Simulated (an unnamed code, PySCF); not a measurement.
# Timings for CH3Cl2Ga: PBE, RPA@HF and more

CH3Cl2Ga has 7 atoms, and is taken here with a charge of +1 and with spin multiplicity 2. A run at the RPA@HF/cc-pVDZ level (92 basis functions) finished in 11 s in the unnamed code, on 4 threads of an Arm Neoverse V1.

Neighbour distances: Ga–Cl 2.15 Å, Ga–C 1.94 Å, C–H 1.10 Å. Single points, computed with the unnamed code. Settings: def2-TZVP (171 functions); unrestricted; no search from other starts; started from an earlier run. Each one ran with 4 threads of an Arm Neoverse V2.
- PBE-D4: 2.9 s; energy −2884.23168 hartree
- r²SCAN-D4: 7.0 s; energy −2884.85202 hartree
- PBE0-D4: 7.0 s; energy −2884.33737 hartree

No ratio to PBE-D4 is drawn for r²SCAN-D4 or PBE0-D4, because of a start from an earlier run.

Another geometry was used too. Neighbour distances: Ga–Cl 2.14 Å, Ga–C 1.94 Å, C–H 1.09 Å. Single point, run with the unnamed code. Settings: cc-pVDZ (92 functions); unrestricted; density fitting. RPA@HF (20 frozen orbitals) took 11 s on 4 threads of an Arm Neoverse V1. Result: energy −2882.12386 hartree, correlation energy −0.54189 hartree.

Another geometry was used too. Neighbour distances: Ga–Cl 2.10 Å, Ga–C 2.04 Å, C–H 1.09 Å. Single point, run with PySCF 2.14.0. Settings: aug-cc-pVDZ (140 functions); unrestricted; MP2 (20 frozen orbitals). Result: energy −2882.09900 hartree, correlation energy −0.49803 hartree.

The RPA@HF/cc-pVDZ run was launched with `dft run in.yaml --threads 4 --pin off --events-out ev --progress --plain --max-ram 10444MiB`.

Times are wall-clock times, each measured once on a shared host, where other jobs can slow it. The unnamed code was a development build of December 2026, and later builds may differ in speed. Unless noted, its times include a search for a lower state from other starts. Results belong to these settings; their convergence is not shown here.
